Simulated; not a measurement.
# How long does r²SCAN take for C4H7F3N?

C4H7F3N (SMILES FC(F)C1[NH2+]CC1F) has 15 atoms, and is taken here with a charge of +1 and with spin multiplicity 1. A run at the r²SCAN-D4/def2-SVP level (147 basis functions) finished in 1.7 s, on 4 threads of an Arm Neoverse V2.

Neighbour distances include: C–F 1.34 to 1.35 Å, C–N 1.50 Å, C–C 1.54 to 1.55 Å, N–H 1.03 Å. Single points, computed with an electronic-structure code. Each one ran with 4 threads of an Arm Neoverse V2.

| Method | Basis | Energy (hartree) | Wall time | Notes |
| --- | --- | --- | --- | --- |
| r²SCAN-D4 | def2-SVP (147 functions) | −509.99086 | 1.7 s | no search from other starts |
| HF | STO-3G (47 functions) | −501.37316 | 0.16 s |  |

No cost ratio is given, since the runs differ in settings.

The r²SCAN-D4/def2-SVP run was launched with `dft run input.yaml --threads 4 --pin off --max-ram 7830MiB --events-out events.jsonl --progress --plain --runs-dir runs`.

Times are wall-clock times, each measured once on a host shared with other jobs, which makes it rough. The program was a development build of December 2026, and later builds may differ in speed. Unless noted, its times include a search for a lower state from other starts. The results hold for the settings shown, and need not be converged.
